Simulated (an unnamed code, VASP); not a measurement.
# Mg8Se5S3 at 2 levels of theory: results, times and hardware

The system is a periodic cell of composition Mg8Se5S3. A run at the HSE06 level (64 atoms, 1×1×1 k mesh) finished in 18 s in the unnamed code, on one NVIDIA GB200 GPU and 8 threads of an Arm Neoverse V2.

Cell: 64 atoms, space group P1, edges of 10.702 Å, angles of 90°, 19.15 Å³ per atom. Single point with forces, populations and analysis of states, computed with the unnamed code. Settings: plane waves to 420 eV with PAW; a 1×1×1 k mesh; no spin polarisation. HSE06 took 18 s on one NVIDIA GB200 GPU and 8 threads of an Arm Neoverse V2. Result: gap 2.92 eV, largest force 0.029 eV/Å.

The cell is the same as above. Single point with forces and stress, computed with VASP 6.6.1. Settings: plane waves to 520 eV with PAW (Mg, S, Se); a 1×1×1 shifted k mesh; no spin polarisation; symmetry off; PBEsol, with 1 MPI rank on an Intel Xeon Platinum 8488C (Sapphire Rapids). Result: gap 2.66 eV, pressure 0.0 GPa, largest force 0.013 eV/Å.

The HSE06 run was launched with `dft run in.yaml --threads 8 --pin off --max-ram 118750MiB --runs-dir r --events-out ev --progress --plain --backend cuda --devices 0, --max-vram 170GiB`.

Times are wall-clock times, each measured once on a shared host, where other jobs can slow it. Other jobs may have used the GPU too. The times of the unnamed code are those of a development build of December 2026. Gaps are read on the k mesh, which can miss the band edges. Results belong to these settings; their convergence is not shown here.
